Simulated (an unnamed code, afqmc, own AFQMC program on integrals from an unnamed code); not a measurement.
# SnF2: results and run times by method

SnF2 has 3 atoms, and is taken here with a charge of +1 and with spin multiplicity 2.

Neighbour distances: Sn–F 2.08 Å. Single points, computed with the unnamed code. Settings: STO-3G (37 functions); unrestricted. Each one ran with 1 thread of an Arm Neoverse V1.

| Method | Energy (hartree) | Correlation energy (hartree) | Wall time | Notes |
| --- | --- | --- | --- | --- |
| BLYP | −6161.68324 | – | 9.3 s |  |
| PBE | −6161.07349 | – | 9.0 s |  |
| r²SCAN | −6161.99795 | – | 20 s |  |
| HF | −6159.13074 | – | 3.3 s |  |
| B3LYP | −6161.83082 | – | 4.5 s |  |
| HSE06 | −6161.42765 | – | 5.4 s |  |
| ωB97M-V | −6161.96803 | – | 44 s |  |
| B2PLYP | −6161.17229 | – | 5.4 s | 20 frozen orbitals |
| MP2 | −6159.18625 | −0.05551 | 2.7 s | 20 frozen orbitals |
| RPA@PBE | −6159.31819 | −0.28028 | 13 s | 20 frozen orbitals |
| CCSD(T) | −6159.24326 | −0.11253 | 3.6 s | 20 frozen orbitals |
| CCSDT | −6159.25075 | −0.12001 | 8.7 s | 20 frozen orbitals |
| CCSDT(Q) | −6159.25377 | −0.12304 | 14 s | 20 frozen orbitals |
| full CI | −6159.25149 | – | 16 s | 20 frozen orbitals |

No ratio to PBE is drawn for the higher levels, because of different settings or searches for a lower state. ⟨S²⟩ of the unrestricted determinant reaches 1.00, against 0.75 for a pure spin state. CCSDT(Q) lies 10.51 millihartree below CCSD(T). The T1 diagnostic reaches 0.051, so coupled cluster is less dependable here than usual.

Another geometry was used too. Neighbour distances: Sn–F 1.93 Å. Single point, computed with afqmc (an in-house AFQMC program). Settings: def2-TZVPP (112 functions); unrestricted; 17 correlated electrons; integrals made beforehand. AFQMC/CISD (phaseless, with the CISD trial state; statistical error 0.51 millihartree) result: energy −412.61248 hartree.

The AFQMC/CISD/def2-TZVPP run was launched with `afqmc ham --method phaseless --trial cisd --walkers 1500 --populations 20 --least-time 60 --time-step 0.005 --steps-per-block 50 --equilibration-blocks 28 --max-blocks 4000 --target-error 0.00024 --factor-cut 1e-05 --start spin_pure --seed 7834 --release-times 0.24,0.51,0.99,1.5 --release-step 0.03 --release-every 4 --taylor-order 6`.

Times are wall-clock times, each measured once on a shared host, where other jobs can slow it. The unnamed code was a development build of December 2026, and later builds may differ in speed. Unless noted, its times include a search for a lower state from other starts. The results hold for the settings shown, and need not be converged.
